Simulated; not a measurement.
# Timings for CH4FInOS: PBEsol and r²SCAN50

CH4FInOS has 9 atoms, and is taken here with a charge of −1 and with spin multiplicity 2. A run at the r²SCAN50/def2-SVPD level (157 basis functions) took 8.5 s, on 4 threads of an Intel Xeon at 2.8 GHz. Every run below took under ten seconds.

Neighbour distances include: In–S 2.35 Å, In–F 1.95 Å, In–O 1.96 Å, C–O 1.41 Å. Single point, run with an electronic-structure code. Settings: def2-SVPD (157 functions); unrestricted; core potential. r²SCAN50 took 8.5 s on 4 threads of an Intel Xeon at 2.8 GHz. Result: energy −803.51869 hartree.

Another geometry was used too. Neighbour distances include: In–S 2.45 Å, In–F 2.22 Å, In–O 1.77 Å, C–O 1.37 Å. The geometry need not be a minimum. Single point with forces, run with an electronic-structure code. Settings: STO-3G (55 functions); unrestricted. PBEsol took 1.4 s on 4 threads of an Intel Xeon at 2.8 GHz. Result: energy −6285.79207 hartree.

The r²SCAN50/def2-SVPD run was launched with `dft run in.yaml --threads 4 --pin off --events-out ev --progress --plain --max-ram 10444MiB`.

Times are wall-clock times, each measured once on a host shared with other jobs, which makes it rough. The program was a development build of December 2026, and later builds may differ in speed. Unless noted, its times include a search for a lower state from other starts. The results hold for the settings shown, and need not be converged.
